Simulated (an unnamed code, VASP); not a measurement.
# NaBeAs: results and run times by method

The system is a crystal of composition NaBeAs. A run at the HSE06 level (6 atoms, 4×4×1 k mesh) finished in 5.7 min in VASP, with 1 MPI rank on an AMD EPYC 9R14 (Zen 4).

Starting cell: 6 atoms, space group P6_3/mmc, edges of 3.833, 3.833 and 8.978 Å, angles of 90°, 90° and 120°, 19.03 Å³ per atom. Relaxation of cell and atoms, run with the unnamed code. Further output: fields on a grid. Settings: plane waves to 500 eV with PAW; a 5×5×2 k mesh; no spin polarisation; r²SCAN. Result: relaxed volume 18.66 Å³/atom, gap 1.95 eV.

Another cell: 6 atoms, space group P6_3/mmc, edges of 3.816, 3.816 and 8.938 Å, angles of 90°, 90° and 120°, 18.79 Å³ per atom. Single point with forces and stress, computed with VASP 6.6.1. Settings: plane waves to 520 eV with PAW (As, Be, Na_pv); a 4×4×1 k mesh; no spin polarisation. HSE06 took 5.7 min with 1 MPI rank on an AMD EPYC 9R14 (Zen 4). Result: gap 2.06 eV, pressure 0.0 GPa.

The time of HSE06 includes a first step with PBE, which took 11 s.

Each step of the HSE06 run was launched with `mpirun -np 1 vasp_std > vasp.out`.

Times are wall-clock times, each measured once on a shared host, where other jobs can slow it. The unnamed code was a development build of December 2026. Gaps are read on the k mesh, which can miss the band edges. The 4×4×1 mesh is coarse, and a denser one would cost more. Results belong to these settings; their convergence is not shown here.
